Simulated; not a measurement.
# What PBE and CCSDT(Q) cost for GaPNH

GaPNH has 4 atoms, and is taken here with a charge of +1 and with spin multiplicity 4, which need not be its ground state. A run at the CCSDT(Q)/cc-pVDZ level (64 basis functions) needed 3.0 min, on 1 thread of an Arm Neoverse V1. Every run below took under five minutes.

Neighbour distances: Ga–P 2.22 Å, Ga–N 1.72 Å, N–H 1.02 Å. Single points, run with an electronic-structure code. Settings: cc-pVDZ (64 functions); unrestricted. Each one ran with 1 thread of an Arm Neoverse V1.

| Method | Energy (hartree) | Correlation energy (hartree) | Wall time | Notes |
| --- | --- | --- | --- | --- |
| PBE | −2320.61464 | – | 4.3 s |  |
| r²SCAN | −2321.06257 | – | 13 s | also forces |
| HF | −2318.67403 | – | 6.0 s |  |
| B3LYP | −2321.19363 | – | 6.5 s |  |
| HSE06 | −2320.67690 | – | 6.0 s |  |
| r²SCAN0 | −2321.02800 | – | 16 s |  |
| B2PLYP | −2320.53195 | – | 11 s | 20 frozen orbitals |
| MP2 | −2318.91454 | −0.24051 | 6.5 s | 20 frozen orbitals |
| RPA@PBE | −2319.08209 | −0.44927 | 6.0 s | 20 frozen orbitals |
| CCSD(T) | −2318.96071 | −0.28668 | 30 s | 20 frozen orbitals; also forces |
| CCSDT(Q) | −2318.96305 | −0.28901 | 3.0 min | 20 frozen orbitals |

No ratio to PBE is drawn for the higher levels, because of different settings or searches for a lower state. CCSDT(Q) lies 2.34 millihartree below CCSD(T).

The CCSDT(Q) run was launched with `dft run in.yaml --threads 1 --pin off --events-out ev --progress --plain --max-ram 2393MiB`.

Each time is the wall time of a single run on a shared host, where other jobs can slow it. The times of the program are those of a development build of December 2026. Unless noted, its times include a search for a lower state from other starts. Results belong to these settings; their convergence is not shown here.
